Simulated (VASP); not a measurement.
# Timings for ErSb: PBE, HSE06 and more

The system is a crystal of composition ErSb. A run at the HSE06 level (2 atoms, 4×4×4 k mesh) finished in 2.1 h in VASP, with 1 MPI rank on an Intel Xeon.

Cell: 2 atoms, space group Fm-3m, edges of 4.318 Å, angles of 60°, 28.46 Å³ per atom. Single points with populations, run with VASP 6.6.1. Settings: spin-polarised.

| Method | Basis | k mesh | Gap (eV) | Pressure (GPa) | Net moment (μB) | Wall time | Hardware |
| --- | --- | --- | --- | --- | --- | --- | --- |
| PBE | PAW (Er, Sb), 600 eV | 8×8×8 | none | 4.0 | 2.67 | 3.8 min | 1 MPI rank, AMD EPYC 9R14 (Zen 4) |
| r²SCAN | PAW (Er, Sb), 800 eV | 4×4×4 | none | 3.4 | 2.89 | 3.2 min | 1 MPI rank, Intel Xeon Platinum 8488C (Sapphire Rapids) |
| HSE06 | PAW (Er, Sb), 520 eV | 4×4×4 | none | 1.6 | 3.00 | 2.1 h | 1 MPI rank, Intel Xeon |
| r²SCAN0 | PAW (Er, Sb), 800 eV | 4×4×4 | none | 0.8 | 3.00 | 71 min | 4 MPI ranks, Intel Xeon Platinum 8375C (Ice Lake) |

No ratio to PBE is drawn for r²SCAN, HSE06 or r²SCAN0, since the runs differ in hardware and settings. The times of r²SCAN, HSE06 and r²SCAN0 include a first step with PBE, which took 55 s, 37 s and 43 s.

Each step of the HSE06 run was launched with `mpirun -np 1 vasp_std > vasp.out`.

Each time is the wall time of a single run on a host shared with other jobs, which makes it rough. Some runs may not have reached the lowest state. The results hold for the settings shown, and need not be converged.
